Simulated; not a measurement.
# Ge4F8: results and run times by method

Ge4F8 has 12 atoms, and is taken here as neutral and with spin multiplicity 5, which need not be its ground state. A run at the MP2/def2-SVP level (240 basis functions) took 16 s, on 4 threads of an Intel Xeon 6975P-C (Granite Rapids), building on an earlier run. Every run below took under a minute.

Neighbour distances: Ge–Ge 2.70 Å, Ge–F 1.77 to 2.19 Å. Single points, computed with an electronic-structure code. Settings: def2-SVP (240 functions); unrestricted; no search from other starts; started from an earlier run. Each one ran with 4 threads of an Intel Xeon 6975P-C (Granite Rapids).
- BLYP-D4: 5.5 s; energy −9105.50487 hartree
- PBE-D4: 6.0 s; energy −9103.30433 hartree
- r²SCAN-D4: 15 s; energy −9104.92799 hartree
- PBE0-D4: 13 s; energy −9103.47363 hartree
- r²SCANh-D4: 21 s; energy −9104.84222 hartree
- MP2 (44 frozen orbitals): 16 s; energy −9097.76621 hartree, correlation energy −2.31491 hartree

No ratio to PBE-D4 is drawn for the higher levels, because of a start from an earlier run.

The MP2 run was launched with `dft run in.yaml --threads 4 --pin off --events-out ev --progress --plain --max-ram 6963MiB`.

Each time is the wall time of a single run on a shared host, where other jobs can slow it. The times of the program are those of a development build of December 2026. Results belong to these settings; their convergence is not shown here.
